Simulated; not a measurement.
C2H6ClNSi2: results and run times by method

C2H6ClNSi2 (SMILES C#C[SiH](Cl)N[SiH3]) has 12 atoms, and is taken here as neutral and with spin multiplicity 1. A run at the CCSD(T)/def2-SVP level (126 basis functions) took 20 s, on 2 threads of an Arm Neoverse V2. Every run below took under a minute.

Neighbour distances include: Si–Cl 2.09 Å, Si–N 1.72 to 1.75 Å, Si–C 1.83 Å, C–C 1.22 Å. Single points, computed with an electronic-structure code. Hardware for each run: 2 threads of an Arm Neoverse V2.

Method   Basis                       Energy (hartree)  Correlation energy (hartree)  Wall time  Notes
MP2      def2-TZVPP (303 functions)  −1172.13662       −0.94029                      13 s       18 frozen orbitals
CCSD(T)  def2-SVP (126 functions)    −1171.49775       −0.82641                      20 s       18 frozen orbitals

No cost ratio is given, since the runs differ in settings.

Another geometry was used too. Neighbour distances include: Si–Cl 2.02 Å, Si–N 1.73 to 1.74 Å, Si–C 1.85 Å, C–C 1.20 Å. Single point, computed with an electronic-structure code. Settings: def2-SVP (126 functions); no search from other starts. r²SCAN-D4 took 3.3 s on 2 threads of an Arm Neoverse V2. Result: energy −1173.20203 hartree, HOMO–LUMO gap 5.43 eV.

The CCSD(T)/def2-SVP run was launched with:
    dft run input.yaml --threads 2 --pin off --max-ram 5220MiB --events-out events.jsonl --progress --plain --runs-dir runs

Times are wall-clock times, each measured once on a host shared with other jobs, which makes it rough. The times of the program are those of a development build of December 2026. Unless noted, its times include a search for a lower state from other starts. The results hold for the settings shown, and need not be converged.
